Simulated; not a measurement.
# MoNH3O3: results and run times by method

MoNH3O3 has 8 atoms, and is taken here as neutral and with spin multiplicity 3, which need not be its ground state. A run at the PBE0-D4/def2-TZVP level (182 basis functions) took 15 s, on 4 threads of an Arm Neoverse V2. Every run below took under a minute.

Neighbour distances: Mo–O 1.89 Å, Mo–N 1.64 Å, O–H 0.97 Å. Single points, computed with an electronic-structure code. Settings: def2-TZVP (182 functions); unrestricted; no search from other starts; core potential. Hardware for each run: 4 threads of an Arm Neoverse V2.

| Method | Energy (hartree) | Wall time | Notes |
| --- | --- | --- | --- |
| PBE-D4 | −350.30036 | 14 s | started from an earlier run |
| r²SCAN-D4 | −350.45651 | 57 s | started from an earlier run |
| PBE0-D4 | −350.22870 | 15 s |  |

No ratio to PBE-D4 is drawn for r²SCAN-D4 or PBE0-D4, because of different settings or a start from an earlier run.

The PBE0-D4 run was launched with `dft run in.yaml --threads 4 --pin off --events-out ev --progress --plain --max-ram 3916MiB`.

Times are wall-clock times, each measured once on a host shared with other jobs, which makes it rough. The program was a development build of December 2026, and later builds may differ in speed. Results belong to these settings; their convergence is not shown here.
